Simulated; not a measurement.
How long does r²SCAN take for MgB2NH2Cl?

MgB2NH2Cl has 7 atoms, and is taken here as neutral and with spin multiplicity 1. A run at the r²SCAN-D4/def2-SVP level (88 basis functions) finished in 9.1 s, on 1 thread of an AMD EPYC (Zen 3). Every run below took under ten seconds.

Neighbour distances: B–Cl 1.66 Å, Mg–B 2.09 Å, B–N 1.25 to 1.45 Å, B–H 1.20 Å. Single points, run with an electronic-structure code. Each one ran with 1 thread of an AMD EPYC (Zen 3).

Method     Basis                    Energy (hartree)  Wall time  Notes
r²SCAN-D4  def2-SVP (88 functions)  −765.54802        9.1 s      no search from other starts
HF         STO-3G (35 functions)    −755.36137        1.3 s

No ratio is drawn from the two times, since the runs differ in settings. A busy host probably lengthened the run of r²SCAN-D4/def2-SVP.

The r²SCAN-D4/def2-SVP run was launched with:
    dft run input.yaml --threads 1 --pin off --max-ram 2610MiB --events-out events.jsonl --progress --plain --runs-dir runs

Each time is the wall time of a single run on a host shared with other jobs, which makes it rough. The program was a development build of December 2026, and later builds may differ in speed. Unless noted, its times include a search for a lower state from other starts. The results hold for the settings shown, and need not be converged.
